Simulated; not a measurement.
# The cost of calculations on AlB5

AlB5 has 6 atoms, and is taken here with a charge of −1 and with spin multiplicity 2. A run at the PBE0-D4/def2-TZVPD level (228 basis functions) took 22 s, on 4 threads of an Arm Neoverse N1, building on an earlier run. Every run below took under a minute.

Neighbour distances: Al–B 2.20 Å, B–B 1.56 to 1.83 Å. Single points, run with an electronic-structure code. Settings: unrestricted. Each one ran with 4 threads of an Arm Neoverse N1.
- PBE-D4 (def2-TZVPD, 228 functions; no search from other starts; started from an earlier run): 16 s; energy −366.24023 hartree
- r²SCAN-D4 (def2-TZVPD, 228 functions; no search from other starts; started from an earlier run): 39 s; energy −366.44970 hartree
- PBE0-D4 (def2-TZVPD, 228 functions; no search from other starts; started from an earlier run): 22 s; energy −366.26682 hartree
- B2GP-PLYP (cc-pVDZ, 88 functions; 10 frozen orbitals): 25 s; energy −366.14680 hartree

No ratio to PBE-D4/def2-TZVPD is drawn for r²SCAN-D4/def2-TZVPD, PBE0-D4/def2-TZVPD or B2GP-PLYP/cc-pVDZ, because of different settings or a start from an earlier run. ⟨S²⟩ of the unrestricted determinant reaches 1.35, against 0.75 for a pure spin state.

The PBE0-D4/def2-TZVPD run was launched with `dft run in.yaml --threads 4 --pin off --events-out ev --progress --plain --max-ram 3916MiB`.

Each time is the wall time of a single run on a host shared with other jobs, which makes it rough. The program was a development build of December 2026, and later builds may differ in speed. Unless noted, its times include a search for a lower state from other starts. Results belong to these settings; their convergence is not shown here.
